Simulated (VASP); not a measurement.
# W3Cl at 2 levels of theory: results, times and hardware

The system is a crystal of composition W3Cl. A run at the r²SCAN level (8 atoms, 12×12×2 k mesh) took 19 min in VASP, with 1 MPI rank on an AMD EPYC (Zen 5).

Cell: 8 atoms, space group P6_3/mmc, edges of 2.852, 2.852 and 18.153 Å, angles of 90°, 90° and 120°, 15.99 Å³ per atom. Single points with forces and stress, run with VASP 6.6.1. Settings: a 12×12×2 k mesh; no spin polarisation.

| Method | Basis | Gap (eV) | Pressure (GPa) | Largest force (eV/Å) | Wall time | Hardware |
| --- | --- | --- | --- | --- | --- | --- |
| PBE | PAW (Cl, W_sv), 520 eV | none | 0.4 | 0.021 | 11 min | 1 MPI rank, Intel Xeon Platinum 8259CL (Cascade Lake) |
| r²SCAN | PAW (Cl, W_sv), 550 eV | none | −2.5 | 0.039 | 19 min | 1 MPI rank, AMD EPYC (Zen 5) |

No ratio is drawn from the two times, since the runs differ in hardware and settings. The time of r²SCAN includes a first step with PBE, which took 4.4 min.

Each step of the r²SCAN run was launched with `mpirun -np 1 vasp_std > vasp.out`.

Each time is the wall time of a single run on a host shared with other jobs, which makes it rough. The results hold for the settings shown, and need not be converged.
